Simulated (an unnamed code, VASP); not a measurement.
# What PBE and HSE06 cost for BeB15N15

The system is a supercell of composition BeB15N15 with a charge of +1 per cell. A run at the HSE06 level (31 atoms, 1×1×1 shifted k mesh) finished in 48 s in the unnamed code, on one NVIDIA H100 GPU and 2 threads of an AMD EPYC 7R13 (Zen 3), building on an earlier run.

Cell: 31 atoms, edges of 6.277 Å, angles of 109.5°, 6.14 Å³ per atom. Single points with forces, run with the unnamed code. Settings: a 1×1×1 shifted k mesh; spin-polarised; total moment held. Each one ran with one NVIDIA H100 GPU and 2 threads of an AMD EPYC 7R13 (Zen 3).

| Method | Basis | Gap (eV) | Largest force (eV/Å) | Net moment (μB) | Wall time | Notes |
| --- | --- | --- | --- | --- | --- | --- |
| PBE | PAW (an earlier set), 550 eV | 1.15 | 0.029 | 1.00 | 14 s |  |
| r²SCAN | PAW (an earlier set), 500 eV | 1.57 | 0.075 | 1.00 | 19 s |  |
| HSE06 | PAW (an earlier set), 420 eV | 2.16 | 0.136 | 1.00 | 48 s | started from an earlier run; also populations, field gradients and analysis of states |

No ratio to PBE is drawn for r²SCAN or HSE06, since the runs differ in settings. At one k point in this cell, the results of HSE06 may be off.

The cell is the same as above. Single points with forces, stress and populations, computed with VASP 6.6.1. Settings: a 1×1×1 shifted k mesh; spin-polarised; total moment held.

| Method | Basis | Largest force (eV/Å) | Net moment (μB) | Hardware | Notes |
| --- | --- | --- | --- | --- | --- |
| PBE | PAW (B, Be, N), 520 eV | 0.047 | 1.00 | 1 MPI rank, Intel Xeon 6975P-C (Granite Rapids) | symmetry off |
| r²SCAN | PAW (B, Be, N), 580 eV | 0.119 | 1.00 | 1 MPI rank, Intel Xeon Platinum 8481C (Sapphire Rapids) |  |
| HSE06 | PAW (B, Be, N), 520 eV | 0.105 | 1.00 | 1 MPI rank, Intel Xeon Platinum 8259CL (Cascade Lake) | PRECFOCK = Fast; also field gradients |

Each step of the HSE06 (VASP) run was launched with `mpirun -np 1 vasp_std > vasp.out`.

Each time is the wall time of a single run on a host shared with other jobs, which makes it rough. Other jobs may have used the GPU too. The times of the unnamed code are those of a development build of December 2026. With spin, its times can include a search for a lower state. Gaps lie between the cell's highest filled and lowest empty level on the k mesh. The 1×1×1 mesh is coarse, and a denser one would cost more. Results belong to these settings; their convergence is not shown here.
